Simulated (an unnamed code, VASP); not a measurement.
# CsGeI3: PBEsol and r²SCAN

The system is a crystal of composition CsGeI3. A relaxation of cell and atoms at the r²SCAN+rVV10 level (10 atoms, 6×6×6 k mesh) finished in 2.4 min in the unnamed code, on 4 threads of an Arm Neoverse V2.

Starting cell: 10 atoms, space group P6_3/mmc, edges of 8.143, 8.143 and 7.095 Å, angles of 90°, 90° and 120°, 40.74 Å³ per atom. Relaxation of cell and atoms, run with the unnamed code. Further output: fields on a grid. Settings: plane waves to 500 eV with PAW; a 6×6×6 k mesh; no spin polarisation. r²SCAN+rVV10 took 2.4 min on 4 threads of an Arm Neoverse V2. Result: relaxed volume 41.36 Å³/atom, gap 1.90 eV.

The cell is the same as at the start above. Single point with forces and stress, computed with VASP 6.6.1. Settings: plane waves to 500 eV with PAW (Cs_sv, Ge_d, I); a 6×6×6 k mesh; no spin polarisation; PBEsol with 1 MPI rank on an AMD EPYC (Zen 5). Result: gap 1.63 eV, pressure 0.0 GPa.

The r²SCAN+rVV10 run was launched with `dft run input.yaml --threads 4 --pin off --max-ram 4608MiB --backend cpu --events-out ev --progress --plain --runs-dir out`.

Each time is the wall time of a single run on a shared host, where other jobs can slow it. The times of the unnamed code are those of a development build of December 2026. Gaps are read on the k mesh, which can miss the band edges. The results hold for the settings shown, and need not be converged.
